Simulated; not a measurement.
Si2NH7O2 at 11 levels of theory: results, times and hardware

Si2NH7O2 (SMILES O[SiH](O)N[SiH3]) has 12 atoms, and is taken here as neutral and with spin multiplicity 1. A run at the CCSD(T)/def2-TZVPP level (275 basis functions) needed 2.4 min, on 4 threads of an AMD EPYC 7R13 (Zen 3). Every run below took under five minutes.

Neighbour distances include: Si–O 1.64 Å, Si–N 1.71 to 1.73 Å, Si–H 1.48 to 1.49 Å, O–H 0.96 Å. Single points, computed with an electronic-structure code. Each one ran with 4 threads of an AMD EPYC 7R13 (Zen 3).

Method     Basis                       Energy (hartree)  Correlation energy (hartree)  HOMO–LUMO gap (eV)  Dipole (D)  Wall time  Notes
LDA        def2-TZVPP (275 functions)  −784.78583        –                             5.84                –           1.1 s
BLYP-D4    def2-TZVPP (275 functions)  −788.63133        –                             5.87                –           1.7 s
B97M-V     def2-TZVPP (275 functions)  −788.46644        –                             6.53                –           6.0 s
r²SCAN-D4  def2-TZVPP (275 functions)  −788.51576        –                             6.73                1.47        3.6 s      also forces
HSE06-D4   def2-TZVPP (275 functions)  −788.18014        –                             7.37                –           2.9 s
LC-ωPBE    def2-TZVPP (275 functions)  −788.37145        –                             13.03               –           2.2 s
PBE0-D4    def2-TZVPP (275 functions)  −788.20369        –                             8.14                –           2.7 s
B2PLYP     def2-TZVPP (275 functions)  −788.29204        –                             –                   –           4.6 s      13 frozen orbitals
MP2        def2-QZVPP (521 functions)  −787.45087        −1.01289                      –                   –           20 s       13 frozen orbitals
RPA@PBE    def2-TZVPP (275 functions)  −787.87219        −1.53087                      –                   –           4.6 s      13 frozen orbitals
CCSD(T)    def2-TZVPP (275 functions)  −787.42099        −1.01245                      –                   –           2.4 min    13 frozen orbitals

At the same numerical settings on the same kind of machine, B2PLYP/def2-TZVPP took about 4.0 times as long as LDA/def2-TZVPP, RPA@PBE/def2-TZVPP about 4.0 times and CCSD(T)/def2-TZVPP about 120 times. No ratio to LDA/def2-TZVPP is drawn for r²SCAN-D4/def2-TZVPP or MP2/def2-QZVPP, since the runs differ in settings.

The CCSD(T)/def2-TZVPP run was launched with:
    dft run in.yaml --threads 4 --pin off --events-out ev --progress --plain --max-ram 10444MiB

Each time is the wall time of a single run on a shared host, where other jobs can slow it. The program was a development build of December 2026, and later builds may differ in speed. Unless noted, its times include a search for a lower state from other starts. The results hold for the settings shown, and need not be converged.
